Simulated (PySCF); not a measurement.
# Timings for C7H13BGaN: PBE0 and B3LYP

C7H13BGaN (SMILES CB(C)c1cc[n+]([GaH3-])cc1) has 23 atoms, and is taken here as neutral and with spin multiplicity 1. An NMR calculation at the B3LYP/pcSseg-1 level (259 basis functions) finished in 68 s in PySCF, on 1 thread of an Arm Neoverse V2. Every run below took under five minutes.

Neighbour distances include: Ga–N 2.12 Å, C–N 1.34 Å, C–C 1.39 to 1.40 Å, B–C 1.57 to 1.59 Å. NMR calculations, run with PySCF 2.14.0 (with in-house routines). Settings: pcSseg-1 (259 functions); density fitting. Each run used 1 thread of an Arm Neoverse V2.

| Method | Mean C shielding (ppm) | Mean H shielding (ppm) | HOMO–LUMO gap (eV) | Wall time | Notes |
| --- | --- | --- | --- | --- | --- |
| B3LYP | 70.5 | 27.07 | 4.06 | 68 s |  |
| PBE0 | 75.3 | 26.90 | 5.38 | 61 s | continuum solvent, tetrahydrofuran |

No cost ratio is given, since the runs differ in settings.

Times are wall-clock times, each measured once on a shared host, where other jobs can slow it. Results belong to these settings; their convergence is not shown here.
